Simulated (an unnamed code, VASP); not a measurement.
# How long does B3LYP take for NbAl3?

The system is a crystal of composition NbAl3. A run at the B3LYP level (4 atoms, 5×5×5 k mesh) finished in 32 s in the unnamed code, on one NVIDIA H100 GPU and 2 threads of an AMD EPYC 7R13 (Zen 3).

Cell: 4 atoms, space group I4/mmm, edges of 5.077 Å, angles of 135.6°, 135.6° and 64.6°, 15.77 Å³ per atom. Single points with forces and stress, run with the unnamed code. Settings: no spin polarisation.

| Method | Basis | k mesh | Gap (eV) | Pressure (GPa) | Wall time | Hardware | Notes |
| --- | --- | --- | --- | --- | --- | --- | --- |
| PBE | PAW, 420 eV | 6×6×6 | none | 1.9 | 2.6 s | 1 thread, Arm Neoverse V1 |  |
| r²SCAN | PAW, 500 eV | 10×10×10 | none | −0.1 | 6.7 s | 2 threads, Intel Xeon Platinum 8488C (Sapphire Rapids) |  |
| HF | PAW, 420 eV | 5×5×5 | none | 5.1 | 23 s | 1 × NVIDIA H100 + 2 threads, AMD EPYC 7R13 (Zen 3) | also fields on a grid |
| B3LYP | PAW, 420 eV | 5×5×5 | 0.37 | 2.6 | 32 s | 1 × NVIDIA H100 + 2 threads, AMD EPYC 7R13 (Zen 3) | also fields on a grid |
| HSE06 | PAW, 420 eV | 5×5×5 | none | −0.4 | 87 s | 1 × NVIDIA H100 + 2 threads, AMD EPYC 7R13 (Zen 3) | also bands on a path and fields on a grid |
| PBE0 | PAW, 420 eV | 5×5×5 | none | −0.6 | 21 s | 1 × NVIDIA H100 + 2 threads, AMD EPYC 7R13 (Zen 3) |  |

No ratio to PBE is drawn for the higher levels, since the runs differ in hardware and settings.

The starting cell is the same as above. Relaxations of cell and atoms, run with VASP 6.6.1. Settings: no spin polarisation.

| Method | Basis | k mesh | Relaxed volume (Å³/atom) | Gap (eV) | Hardware |
| --- | --- | --- | --- | --- | --- |
| PBE | PAW (Al, Nb_sv), 500 eV | 10×10×10 | 16.00 | none | 1 MPI rank, Intel Xeon Platinum 8559C (Emerald Rapids) |
| r²SCAN | PAW (Al, Nb_sv), 600 eV | 8×8×8 | 15.72 | none | 2 MPI ranks, AMD EPYC 9R14 (Zen 4) |

The r²SCAN (VASP) run was launched with `mpirun -np 2 vasp_std > vasp.out`.

Times are wall-clock times, each measured once on a shared host, where other jobs can slow it. Other jobs may have used the GPU too. The times of the unnamed code are those of a development build of December 2026. Gaps are read on the k mesh, which can miss the band edges. The 5×5×5 mesh is coarse, and a denser one would cost more. Results belong to these settings; their convergence is not shown here.
